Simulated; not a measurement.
# CH2CuF2 at 6 levels of theory: results, times and hardware

CH2CuF2 (SMILES FCF.[Cu+]) has 6 atoms, and is taken here with a charge of +1 and with spin multiplicity 1. A run at the CCSD(T)/def2-TZVPPD level (218 basis functions) finished in 76 s, on 4 threads of an Arm Neoverse V2. Every run below took under five minutes.

Neighbour distances: C–F 1.38 Å, C–H 1.09 Å. No bond of normal length joins Cu and CH2F2, which come within 2.46 Å. Single points, computed with an electronic-structure code. Settings: def2-TZVPPD (218 functions). Each one ran with 4 threads of an Arm Neoverse V2.

| Method | Energy (hartree) | Correlation energy (hartree) | HOMO–LUMO gap (eV) | Wall time | Notes |
| --- | --- | --- | --- | --- | --- |
| PBE-D4 | −1878.84510 | – | – | 1.9 s |  |
| r²SCAN-D4 | −1879.20608 | – | – | 3.3 s |  |
| B3LYP-D4 | −1879.39016 | – | – | 2.4 s |  |
| PBE0-D4 | −1878.85680 | – | 5.82 | 2.3 s |  |
| ωB97M-V | −1879.18478 | – | – | 7.5 s |  |
| CCSD(T) | −1877.84559 | −1.11911 | – | 76 s | 12 frozen orbitals |

On like hardware and at like settings, r²SCAN-D4 took about 1.8 times as long as PBE-D4, ωB97M-V about 4.0 times and CCSD(T) about 41 times.

The CCSD(T) run was launched with `dft run in.yaml --threads 4 --pin off --events-out ev --progress --plain --max-ram 9574MiB`.

Times are wall-clock times, each measured once on a host shared with other jobs, which makes it rough. The times of the program are those of a development build of December 2026. Unless noted, its times include a search for a lower state from other starts. Results belong to these settings; their convergence is not shown here.
